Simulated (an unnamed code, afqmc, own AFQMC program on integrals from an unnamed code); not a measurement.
# BH4O: results and run times by method

BH4O has 6 atoms, and is taken here as neutral and with spin multiplicity 2.

Neighbour distances: O–H 0.96 Å, B–H 1.17 to 1.19 Å. No bond of normal length joins HO and BH3, which come within 1.26 Å. The geometry need not be a minimum. Single points, run with the unnamed code.

| Method | Basis | Energy (hartree) | Correlation energy (hartree) | Dipole (D) | Wall time | Hardware | Notes |
| --- | --- | --- | --- | --- | --- | --- | --- |
| PBE | cc-pVDZ (48 functions) | −102.18751 | – | – | 1.6 s | 1 thread, Arm Neoverse V1 | unrestricted |
| r²SCAN | cc-pVDZ (48 functions) | −102.26438 | – | 1.69 | 2.6 s | 1 thread, Arm Neoverse V1 | unrestricted; also forces |
| HF | cc-pVDZ (48 functions) | −101.73340 | – | – | 0.54 s | 1 thread, Arm Neoverse V1 | unrestricted |
| B3LYP | cc-pVDZ (48 functions) | −102.33219 | – | – | 1.2 s | 1 thread, Arm Neoverse V1 | unrestricted |
| BHLYP | cc-pVDZ (48 functions) | −102.27039 | – | – | 1.3 s | 1 thread, Arm Neoverse V1 | unrestricted |
| HSE06 | cc-pVDZ (48 functions) | −102.19346 | – | – | 1.4 s | 1 thread, Arm Neoverse V1 | unrestricted |
| B2PLYP | cc-pVDZ (48 functions) | −102.21578 | – | – | 1.5 s | 1 thread, Arm Neoverse V1 | 2 frozen orbitals; unrestricted |
| MP2 | cc-pVDZ (48 functions) | −102.00163 | −0.26823 | – | 0.75 s | 1 thread, Arm Neoverse V1 | 2 frozen orbitals; unrestricted; also forces |
| RPA@PBE | cc-pVDZ (48 functions) | −102.19684 | −0.48740 | – | 3.2 s | 1 thread, Arm Neoverse V1 | 2 frozen orbitals; unrestricted |
| SC-NEVPT2(3,3) | cc-pVDZ (48 functions) | −102.00490 | – | – | 1.2 s | 1 thread, Arm Neoverse V1 | frozen core; restricted open-shell |
| CCSD(T) | cc-pVDZ (48 functions) | −102.04356 | −0.31016 | – | 8.5 s | 1 thread, Arm Neoverse V1 | 2 frozen orbitals; unrestricted; also forces |
| CCSD(T) | def2-QZVPP (234 functions) | −102.19129 | −0.41193 | – | 14 s | 1 × NVIDIA H100 + 1 thread, AMD EPYC 7R13 (Zen 3) | 2 frozen orbitals; unrestricted |
| CCSDT(Q) | cc-pVDZ (48 functions) | −102.04488 | −0.31148 | – | 64 s | 1 thread, Arm Neoverse V1 | 2 frozen orbitals; unrestricted |

No ratio to PBE/cc-pVDZ is drawn for the higher levels, because of different hardware or settings or searches for a lower state. CCSDT(Q)/cc-pVDZ lies 1.32 millihartree below CCSD(T)/cc-pVDZ.

The geometry is the same as above. Single point, computed with afqmc (an in-house AFQMC program). Settings: cc-pVTZ (116 functions); unrestricted; 13 correlated electrons; integrals made beforehand. AFQMC/CISD (phaseless, with the CISD trial state; statistical error 0.19 millihartree) result: energy −102.15823 hartree.

The AFQMC/CISD/cc-pVTZ run was launched with `afqmc ham --method phaseless --trial cisd --walkers 600 --populations 10 --least-time 60 --time-step 0.005 --steps-per-block 50 --equilibration-blocks 28 --max-blocks 4000 --target-error 0.00021 --factor-cut 1e-05 --start spin_pure --seed 5998 --release-times 0.24,0.51,0.99,1.62,2.4 --release-step 0.03 --release-every 3 --taylor-order 6`.

Each time is the wall time of a single run on a host shared with other jobs, which makes it rough. Other jobs may have used the GPU too. The times of the unnamed code are those of a development build of December 2026. Unless noted, its times include a search for a lower state from other starts. Results belong to these settings; their convergence is not shown here.
